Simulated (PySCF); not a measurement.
The cost of calculations on C3H5O2

C3H5O2 (SMILES [CH]1COCO1) has 10 atoms, and is taken here as neutral and with spin multiplicity 2. A run at the HSE06/def2-TZVP level (185 basis functions) finished in 24 s in PySCF, on 1 thread of an Arm Neoverse V1.

Neighbour distances: C–O 1.36 to 1.41 Å, C–C 1.49 Å, C–H 1.09 to 1.11 Å. Single points, run with PySCF 2.14.0 (with in-house routines). Settings: def2-TZVP (185 functions); unrestricted; density fitting. Hardware for each run: 1 thread of an Arm Neoverse V1.

Method         Energy (hartree)  Dipole (D)  Wall time
BP86-D3(BJ)    −267.80551        1.05        20 s
PBE-D3(BJ)     −267.49085        1.03        19 s
r²SCAN-D3(BJ)  −267.65560        1.08        36 s
HF             −266.27566        1.33        5.2 s
BHandHLYP      −267.64828        1.22        13 s
HSE06          −267.52051        1.13        24 s
PBE0-D3(BJ)    −267.50278        1.13        13 s

At the same numerical settings on the same kind of machine, PBE0-D3(BJ) took about 0.68 times as long as PBE-D3(BJ). A ratio under one can come from fewer iterations or a quieter host. No ratio to PBE-D3(BJ) is drawn for r²SCAN-D3(BJ), since the runs differ in settings.

Times are wall-clock times, each measured once on a host shared with other jobs, which makes it rough. Results belong to these settings; their convergence is not shown here.
